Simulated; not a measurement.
Timings for SnH2IF: PBE, CCSD(T) and more

SnH2IF (SMILES [F][SnH2][I]) has 5 atoms, and is taken here as neutral and with spin multiplicity 3, which need not be its ground state. A run at the CCSD(T)/def2-SVP level (76 basis functions) needed 2.4 min, on 1 thread of an Arm Neoverse V1. Every run below took under five minutes.

Neighbour distances: Sn–I 2.66 Å, Sn–F 1.92 Å, Sn–H 1.70 Å. Single points, computed with an electronic-structure code. Settings: def2-SVP (76 functions); unrestricted; core potential. Each run used 1 thread of an Arm Neoverse V1.

Method    Energy (hartree)  Correlation energy (hartree)  Wall time  Notes
BLYP      −612.72005        –                             21 s
PBE       −612.72914        –                             20 s
r²SCAN    −612.99260        –                             65 s
HF        −610.39485        –                             17 s
B3LYP     −613.00439        –                             36 s
HSE06     −612.75056        –                             44 s
PBE0      −612.75731        –                             34 s
B2PLYP    −612.19487        –                             37 s       9 frozen orbitals
MP2       −610.79825        −0.40340                      22 s       9 frozen orbitals
RPA@PBE0  −610.96245        −0.60075                      45 s       9 frozen orbitals
CCSD(T)   −610.83577        −0.44091                      2.4 min    9 frozen orbitals

No ratio to PBE is drawn for the higher levels, because of different settings or searches for a lower state. MP2 gives 91 % of the correlation energy of CCSD(T).

The CCSD(T) run was launched with:
    dft run molecule.yaml --threads 1 --pin off --max-ram 2610MiB --events-out events.jsonl --progress --plain --runs-dir runs

Times are wall-clock times, each measured once on a shared host, where other jobs can slow it. The times of the program are those of a development build of December 2026. Unless noted, its times include a search for a lower state from other starts. Results belong to these settings; their convergence is not shown here.
